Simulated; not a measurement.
# Timings for Zr31CoO64: PBEsol and HSE06

The system is a supercell of composition Zr31CoO64 with a charge of +1 per cell. A run at the HSE06 level (96 atoms, 1×1×1 shifted k mesh) took 52 s, on one NVIDIA GB200 GPU and 8 threads of an Arm Neoverse V2. Every run below took under a minute.

Cell: 96 atoms, edges of 10.256, 10.423 and 10.590 Å, angles of 90°, 99.6° and 90°, 11.63 Å³ per atom. Single point with forces, populations and analysis of states, run with an electronic-structure code. Settings: plane waves to 420 eV with PAW; a 1×1×1 shifted k mesh; no spin polarisation; symmetry off. HSE06 took 52 s on one NVIDIA GB200 GPU and 8 threads of an Arm Neoverse V2. Result: gap 0.62 eV, largest force 1.081 eV/Å.

The forces show that the atoms are well away from equilibrium.

Starting cell: 96 atoms, edges of 10.256, 10.423 and 10.590 Å, angles of 90°, 99.6° and 90°, 11.63 Å³ per atom. Its atoms' positions may differ from those above. Relaxation of the atoms, computed with an electronic-structure code. Further output: populations. Settings: plane waves to 420 eV with PAW; a 1×1×1 shifted k mesh; no spin polarisation; symmetry off. PBEsol took 19 s on one NVIDIA GB200 GPU and 8 threads of an Arm Neoverse V2. Result: gap 0.02 eV.

The HSE06 run was launched with `dft run in.yaml --threads 8 --pin off --max-ram 118750MiB --runs-dir r --events-out ev --progress --plain --backend cuda --devices 0, --max-vram 170GiB`.

Times are wall-clock times, each measured once on a host shared with other jobs, which makes it rough. Other jobs may have used the GPU too. The times of the program are those of a development build of December 2026. Gaps lie between the cell's highest filled and lowest empty level on the k mesh. The results hold for the settings shown, and need not be converged.
